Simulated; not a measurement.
# C3H6BF3N2 at 3 levels of theory: results, times and hardware

C3H6BF3N2 (SMILES NB(N)C=CC(F)(F)F) has 15 atoms, and is taken here as neutral and with spin multiplicity 1. A run at the CCSD(T)/def2-SVP level (156 basis functions) finished in 67 s, on 4 threads of an Arm Neoverse V1. Every run below took under five minutes.

Neighbour distances include: C–F 1.34 to 1.36 Å, C–C 1.34 to 1.50 Å, B–N 1.41 to 1.42 Å, B–C 1.59 Å. Single points, computed with an electronic-structure code. Each run used 4 threads of an Arm Neoverse V1.
- MP2 (def2-TZVPP, 363 functions; 9 frozen orbitals): 12 s; energy −551.05950 hartree, correlation energy −1.73726 hartree
- CCSD(T) (def2-SVP, 156 functions; 9 frozen orbitals): 67 s; energy −550.11372 hartree, correlation energy −1.45004 hartree

No cost ratio is given, since the runs differ in settings.

Another geometry was used too. Neighbour distances include: C–F 1.34 to 1.35 Å, C–C 1.33 to 1.49 Å, B–N 1.40 Å, B–C 1.58 Å. Single point, computed with an electronic-structure code. Settings: def2-SVP (156 functions); no search from other starts. r²SCAN-D4 took 2.1 s on 4 threads of an Arm Neoverse V1. Result: energy −551.21678 hartree.

The CCSD(T)/def2-SVP run was launched with `dft run input.yaml --threads 4 --pin off --max-ram 7830MiB --events-out events.jsonl --progress --plain --runs-dir runs`.

Times are wall-clock times, each measured once on a shared host, where other jobs can slow it. The times of the program are those of a development build of December 2026. Unless noted, its times include a search for a lower state from other starts. Results belong to these settings; their convergence is not shown here.
